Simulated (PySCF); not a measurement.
# How long does B3LYP take for C7H15N?

C7H15N (SMILES CNC1CCCCC1) has 23 atoms, and is taken here as neutral and with spin multiplicity 1. A run at the B3LYP/def2-SVPD level (280 basis functions) needed 19 s in PySCF, on 1 thread of an AMD EPYC 9R45 (Zen 5).

Neighbour distances: C–N 1.44 to 1.45 Å, C–C 1.52 to 1.53 Å, N–H 1.02 Å, C–H 1.10 to 1.12 Å. NMR calculation, computed with PySCF 2.14.0 (with in-house routines). Settings: pcSseg-1 (211 functions); density fitting; continuum solvent, chloroform. PBE0 took 26 s on 1 thread of an AMD EPYC 9R45 (Zen 5). Result: mean C shielding 149.3 ppm, mean H shielding 29.75 ppm, HOMO–LUMO gap 7.87 eV.

The geometry is the same as above. Single point, run with PySCF 2.14.0 (with in-house routines). Settings: def2-SVPD (280 functions); density fitting; continuum solvent, chloroform. B3LYP took 19 s on 1 thread of an AMD EPYC 9R45 (Zen 5). Result: energy −330.32210 hartree, HOMO–LUMO gap 6.76 eV, dipole 1.14 D.

Each time is the wall time of a single run on a host shared with other jobs, which makes it rough. The results hold for the settings shown, and need not be converged.
